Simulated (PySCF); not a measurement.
What revPBE and PBE0 cost for C4H8O2P

C4H8O2P (SMILES CP(=O)([O-])C1CC1) has 15 atoms, and is taken here with a charge of −1 and with spin multiplicity 1. An NMR calculation at the PBE0/pcSseg-1 level (166 basis functions) finished in 48 s in PySCF, on 1 thread of an Arm Neoverse N1. Every run below took under a minute.

Neighbour distances: P–O 1.49 Å, C–P 1.85 to 1.87 Å, C–C 1.49 Å, C–H 1.08 to 1.09 Å. NMR calculations with field gradients, computed with PySCF 2.14.0 (with in-house routines). Settings: density fitting. Hardware for each run: 1 thread of an Arm Neoverse N1.

Method  Basis                     Mean C shielding (ppm)  Mean H shielding (ppm)  HOMO–LUMO gap (eV)  Wall time  Notes
revPBE  3-21G (83 functions)      194.8                   33.19                   5.54                19 s
PBE0    pcSseg-1 (166 functions)  177.0                   31.47                   6.93                48 s       also fields on a grid

No cost ratio is given, since the runs differ in settings.

Each time is the wall time of a single run on a host shared with other jobs, which makes it rough. Results belong to these settings; their convergence is not shown here.
